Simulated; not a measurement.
# CrMn2Al at 2 levels of theory: results, times and hardware

The system is a crystal of composition CrMn2Al. A relaxation of cell and atoms at the r²SCAN level (4 atoms, 14×14×14 k mesh) took 9.2 min, on 1 thread of an Arm Neoverse V1. Every run below took under ten minutes.

Starting cell: 4 atoms, space group Fm-3m, edges of 4.050 Å, angles of 60°, 11.74 Å³ per atom. Relaxations of cell and atoms, run with an electronic-structure code. Further output: populations. Settings: a 14×14×14 k mesh; spin-polarised. Hardware for each run: 1 thread of an Arm Neoverse V1.

| Method | Basis | Relaxed volume (Å³/atom) | Gap (eV) | Net moment (μB) | Wall time |
| --- | --- | --- | --- | --- | --- |
| PBE | PAW, 420 eV | 11.73 | none | 1.05 | 84 s |
| r²SCAN | PAW, 500 eV | 14.45 | none | 4.37 | 9.2 min |

No cost ratio is given, since the runs differ in settings.

The r²SCAN run was launched with `dft run input.yaml --threads 1 --pin off --max-ram 2560MiB --backend cpu --events-out ev --progress --plain --runs-dir out`.

Each time is the wall time of a single run on a shared host, where other jobs can slow it. The times of the program are those of a development build of December 2026. With spin, its times can include a search for a lower state. Some runs may not have reached the lowest state. Results belong to these settings; their convergence is not shown here.
